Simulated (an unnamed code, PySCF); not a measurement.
# How long does CCSD(T) take for C2H3AgClN?

C2H3AgClN has 8 atoms, and is taken here as neutral and with spin multiplicity 1. A run at the CCSD(T)/def2-TZVP level (188 basis functions) took 1.7 min in the unnamed code, on 4 threads of an Arm Neoverse V1, building on an earlier run.

Neighbour distances include: Ag–Cl 2.28 Å, Ag–N 2.08 Å, C–N 1.15 Å, C–C 1.45 Å. Single points, run with the unnamed code. Settings: no search from other starts. Each one ran with 4 threads of an Arm Neoverse V1.

| Method | Basis | Energy (hartree) | Correlation energy (hartree) | HOMO–LUMO gap (eV) | Wall time | Notes |
| --- | --- | --- | --- | --- | --- | --- |
| LDA | def2-TZVP (188 functions) | −737.17135 | – | 3.52 | 0.95 s | core potential; started from an earlier run |
| PBE-D4 | def2-TZVP (188 functions) | −739.74646 | – | 3.55 | 1.6 s | core potential; started from an earlier run |
| B97M-V | def2-TZVP (188 functions) | −739.94686 | – | 4.12 | 7.0 s | core potential; started from an earlier run |
| r²SCAN-D4 | def2-TZVP (188 functions) | −740.02624 | – | 3.99 | 3.3 s | core potential; started from an earlier run |
| HF | STO-3G (54 functions) | −5731.51232 | – | 10.74 | 0.30 s |  |
| HSE06-D4 | def2-TZVP (188 functions) | −739.75138 | – | 4.94 | 2.4 s | core potential; started from an earlier run |
| LC-ωPBE | def2-TZVP (188 functions) | −739.88291 | – | 10.63 | 2.0 s | core potential; started from an earlier run |
| PBE0-D4 | def2-TZVP (188 functions) | −739.76755 | – | 5.72 | 2.2 s | core potential; started from an earlier run |
| PBE-QIDH | def2-TZVP (188 functions) | −739.53133 | – | – | 3.7 s | 8 frozen orbitals; core potential; started from an earlier run |
| RPA@PBE | def2-TZVP (188 functions) | −739.34723 | −1.74499 | – | 3.8 s | 8 frozen orbitals; core potential; started from an earlier run |
| CCSD(T) | def2-TZVP (188 functions) | −738.90039 | −1.22862 | – | 1.7 min | 8 frozen orbitals; core potential; started from an earlier run |

No ratio to PBE-D4/def2-TZVP is drawn for the higher levels, because of a start from an earlier run.

Another geometry was used too. Neighbour distances include: Ag–Cl 2.20 Å, Ag–N 2.04 Å, C–N 1.15 Å, C–C 1.43 Å. Single points with forces, computed with PySCF 2.14.0. Settings: core potential. Each one ran with 1 thread of an Intel Xeon at 2.7 GHz.

| Method | Basis | Energy (hartree) | Correlation energy (hartree) | HOMO–LUMO gap (eV) | Dipole (D) | Notes |
| --- | --- | --- | --- | --- | --- | --- |
| r²SCAN | def2-SVPD (145 functions) | −739.69198 | – | 4.13 | 11.56 |  |
| HF | def2-SVP (106 functions) | −737.32244 | – | 11.67 | 12.64 |  |
| PBE0 | def2-SVP (106 functions) | −739.41818 | – | 5.77 | 11.25 |  |
| MP2 | def2-SVP (106 functions) | −738.23364 | −0.91121 | – | – | 8 frozen orbitals |

Neighbour distances at the start include: Ag–Cl 2.20 Å, Ag–N 2.03 Å, C–N 1.15 Å, C–C 1.43 Å. Geometry optimisations, run with the unnamed code. Settings: def2-SVP (106 functions); no search from other starts; core potential.

| Method | Energy (hartree) | HOMO–LUMO gap (eV) | Dipole (D) | Wall time | Hardware |
| --- | --- | --- | --- | --- | --- |
| r²SCAN-D4 | −739.68235 | 3.85 | 11.30 | 10 s | 2 threads, Intel Xeon 6975P-C (Granite Rapids) |
| PBE0-D4 | −739.42614 | 5.61 | 11.66 | 8.5 s | 4 threads, Arm Neoverse V1 |

No ratio is drawn from the two times, since the runs differ in hardware.

The CCSD(T)/def2-TZVP run was launched with `dft run in.yaml --threads 4 --pin off --events-out ev --progress --plain --max-ram 3916MiB`.

Times are wall-clock times, each measured once on a shared host, where other jobs can slow it. The times of the unnamed code are those of a development build of December 2026. Results belong to these settings; their convergence is not shown here.
